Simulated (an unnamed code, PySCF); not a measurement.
# The cost of calculations on C3H2FN2

C3H2FN2 (SMILES Fc1ccn[n-]1) has 8 atoms, and is taken here with a charge of −1 and with spin multiplicity 1. A run at the CCSD(T)/def2-SVPD level (139 basis functions) needed 10 s in the unnamed code, on 2 threads of an AMD EPYC 9R45 (Zen 5).

Neighbour distances include: C–F 1.37 Å, N–N 1.37 Å, C–N 1.32 to 1.35 Å, C–C 1.40 to 1.41 Å. Single points, run with the unnamed code. Each run used 2 threads of an AMD EPYC 9R45 (Zen 5).

| Method | Basis | Energy (hartree) | Correlation energy (hartree) | Wall time | Notes |
| --- | --- | --- | --- | --- | --- |
| MP2 | def2-TZVPPD (259 functions) | −324.33924 | −1.14325 | 2.6 s | 6 frozen orbitals |
| CCSD(T) | def2-SVPD (139 functions) | −323.83530 | −1.00544 | 10 s | 6 frozen orbitals |

No ratio is drawn from the two times, since the runs differ in settings.

Another geometry was used too. Neighbour distances include: C–F 1.34 Å, N–N 1.32 Å, C–N 1.30 to 1.33 Å, C–C 1.38 to 1.41 Å. The geometry need not be a minimum. NMR calculation, computed with PySCF 2.14.0 (with in-house routines). Settings: pcSseg-1 (112 functions); density fitting; PBE0. Result: mean C shielding 56.8 ppm, mean H shielding 25.91 ppm, HOMO–LUMO gap 7.41 eV.

Another geometry was used too. Neighbour distances include: C–F 1.38 Å, N–N 1.34 Å, C–N 1.32 to 1.33 Å, C–C 1.39 Å. Single point, computed with the unnamed code. Settings: def2-SVPD (139 functions); no search from other starts. r²SCAN-D4 took 0.70 s on 2 threads of an AMD EPYC 9R45 (Zen 5). Result: energy −324.47697 hartree, HOMO–LUMO gap 5.60 eV.

The CCSD(T)/def2-SVPD run was launched with `dft run input.yaml --threads 2 --pin off --max-ram 5220MiB --events-out events.jsonl --progress --plain --runs-dir runs`.

Each time is the wall time of a single run on a shared host, where other jobs can slow it. The unnamed code was a development build of December 2026, and later builds may differ in speed. Unless noted, its times include a search for a lower state from other starts. The results hold for the settings shown, and need not be converged.
